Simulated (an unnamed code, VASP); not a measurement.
# How long does HSE06 take for Ca11NbO12?

The system is a supercell of composition Ca11NbO12 with a charge of +2 per cell. A run at the HSE06 level (24 atoms, 1×1×1 shifted k mesh) needed 14 s in the unnamed code, on one NVIDIA H100 GPU and 4 threads of an AMD EPYC 7R13 (Zen 3).

Cell: 24 atoms, edges of 6.742, 6.742 and 10.114 Å, angles of 60°, 13.55 Å³ per atom. Single points with forces, populations and analysis of states, computed with the unnamed code. Settings: a 1×1×1 shifted k mesh; spin-polarised; symmetry off.

| Method | Basis | Gap (eV) | Largest force (eV/Å) | Net moment (μB) | Wall time | Hardware |
| --- | --- | --- | --- | --- | --- | --- |
| r²SCAN | PAW, 500 eV | 1.00 | 0.289 | 1.00 | 24 s | 4 threads, AMD EPYC 7R13 (Zen 3) |
| HSE06 | PAW, 420 eV | 2.15 | 0.227 | 1.00 | 14 s | 1 × NVIDIA H100 + 4 threads, AMD EPYC 7R13 (Zen 3) |

No ratio is drawn from the two times, since the runs differ in hardware and settings.

The cell is the same as above. Single points with forces, stress and populations, run with VASP 6.6.1. Settings: plane waves to 520 eV with PAW (Ca_sv, Nb_sv, O); a 1×1×1 shifted k mesh; spin-polarised; symmetry off.

| Method | Largest force (eV/Å) | Net moment (μB) | Hardware | Notes |
| --- | --- | --- | --- | --- |
| PBEsol | 0.053 | 1.00 | 1 MPI rank, Intel Xeon Platinum 8375C (Ice Lake) |  |
| HSE06 | 0.204 | 1.00 | 4 MPI ranks, AMD EPYC 7R43 (Zen 3) | PRECFOCK = Fast; also fields on a grid |

The HSE06 (unnamed code) run was launched with `dft run in.yaml --threads 4 --pin off --max-ram 42750MiB --runs-dir r --events-out ev --progress --plain --backend cuda --devices 0, --max-vram 37GiB`.

Each time is the wall time of a single run on a host shared with other jobs, which makes it rough. Other jobs may have used the GPU too. The times of the unnamed code are those of a development build of December 2026. With spin, its times can include a search for a lower state. Gaps lie between the cell's highest filled and lowest empty level on the k mesh. The 1×1×1 mesh is coarse, and a denser one would cost more. Results belong to these settings; their convergence is not shown here.
